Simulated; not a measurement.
# CH6FSi2: results and run times by method

CH6FSi2 (SMILES C[SiH2][SiH-]F) has 10 atoms, and is taken here with a charge of −1 and with spin multiplicity 1. A run at the r²SCAN-D4/def2-SVPD level (139 basis functions) finished in 2.9 s, on 2 threads of an Arm Neoverse V2. Every run below took under ten seconds.

Neighbour distances include: Si–Si 2.24 Å, Si–F 1.72 Å, Si–C 1.91 Å, Si–H 1.51 to 1.52 Å. Single points, computed with an electronic-structure code. Each run used 2 threads of an Arm Neoverse V2.

| Method | Basis | Energy (hartree) | Wall time | Notes |
| --- | --- | --- | --- | --- |
| r²SCAN-D4 | def2-SVPD (139 functions) | −720.20410 | 2.9 s | no search from other starts |
| HF | STO-3G (34 functions) | −709.98040 | 0.12 s |  |

No cost ratio is given, since the runs differ in settings.

The r²SCAN-D4/def2-SVPD run was launched with `dft run input.yaml --threads 2 --pin off --max-ram 4350MiB --events-out events.jsonl --progress --plain --runs-dir runs`.

Times are wall-clock times, each measured once on a shared host, where other jobs can slow it. The times of the program are those of a development build of December 2026. Unless noted, its times include a search for a lower state from other starts. The results hold for the settings shown, and need not be converged.
